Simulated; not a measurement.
# Timings for C7H14: PBE, CCSD(T) and more

C7H14 has 21 atoms, and is taken here with a charge of +1 and with spin multiplicity 2. A run at the CCSD(T)/def2-TZVPP level (413 basis functions) finished in 5.6 min, on one NVIDIA H100 GPU and 2 threads of an AMD EPYC 7R13 (Zen 3). Every run below took under ten minutes.

Neighbour distances: C–C 1.33 to 1.53 Å, C–H 1.09 to 1.10 Å. Single points, computed with an electronic-structure code. Settings: unrestricted. Each run used one NVIDIA H100 GPU and 2 threads of an AMD EPYC 7R13 (Zen 3).

| Method | Basis | Energy (hartree) | Correlation energy (hartree) | Wall time | Notes |
| --- | --- | --- | --- | --- | --- |
| PBE-D4 | def2-TZVPP (413 functions) | −274.57513 | – | 11 s |  |
| r²SCAN-D4 | def2-TZVPP (413 functions) | −274.78571 | – | 9.5 s |  |
| B3LYP-D4 | def2-TZVPP (413 functions) | −274.99187 | – | 7.5 s |  |
| PBE0-D4 | def2-TZVPP (413 functions) | −274.62231 | – | 11 s |  |
| ωB97M-V | def2-TZVPP (413 functions) | −274.78993 | – | 13 s |  |
| B2PLYP | def2-TZVPP (413 functions) | −274.68063 | – | 10 s | 7 frozen orbitals |
| MP2 | def2-QZVPP (819 functions) | −274.28293 | −1.22283 | 29 s | 7 frozen orbitals |
| CCSD(T) | def2-TZVPP (413 functions) | −274.32864 | −1.28148 | 5.6 min | 7 frozen orbitals |

No ratio to PBE-D4/def2-TZVPP is drawn for the higher levels, because of different settings or searches for a lower state. A busy host probably lengthened several of these runs.

The CCSD(T)/def2-TZVPP run was launched with `dft run in.yaml --threads 2 --pin off --events-out ev --progress --plain --max-ram 32768MiB --backend cuda --devices 0, --max-vram 18GiB`.

Each time is the wall time of a single run on a host shared with other jobs, which makes it rough. Other jobs may have used the GPU too. The times of the program are those of a development build of December 2026. Unless noted, its times include a search for a lower state from other starts. Results belong to these settings; their convergence is not shown here.
